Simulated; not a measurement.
# Timings for Ni36H2: PBE, r²SCAN and more

The system is a slab of composition Ni36H2. A run at the r²SCAN level (38 atoms, 5×5×1 k mesh) needed 1.9 min, on one NVIDIA H100 GPU and 2 threads of an AMD EPYC 7R13 (Zen 3).

Cell: 38 atoms, edges of 7.467, 7.467 and 22.597 Å, angles of 90°, 90° and 60°. Single points with forces, computed with an electronic-structure code. Settings: a 5×5×1 k mesh; spin-polarised. Each run used one NVIDIA H100 GPU and 2 threads of an AMD EPYC 7R13 (Zen 3).

| Method | Basis | Gap (eV) | Largest force (eV/Å) | Net moment (μB) | Wall time |
| --- | --- | --- | --- | --- | --- |
| LDA | PAW, 420 eV | none | 0.744 | 23.20 | 2.8 min |
| PBE | PAW, 420 eV | none | 0.376 | 23.89 | 42 s |
| r²SCAN | PAW, 500 eV | none | 0.357 | 27.31 | 1.9 min |

No ratio to PBE is drawn for r²SCAN, since the runs differ in settings.

Each time is the wall time of a single run on a shared host, where other jobs can slow it. Other jobs may have used the GPU too. The program was a development build of December 2026, and later builds may differ in speed. Results belong to these settings; their convergence is not shown here.
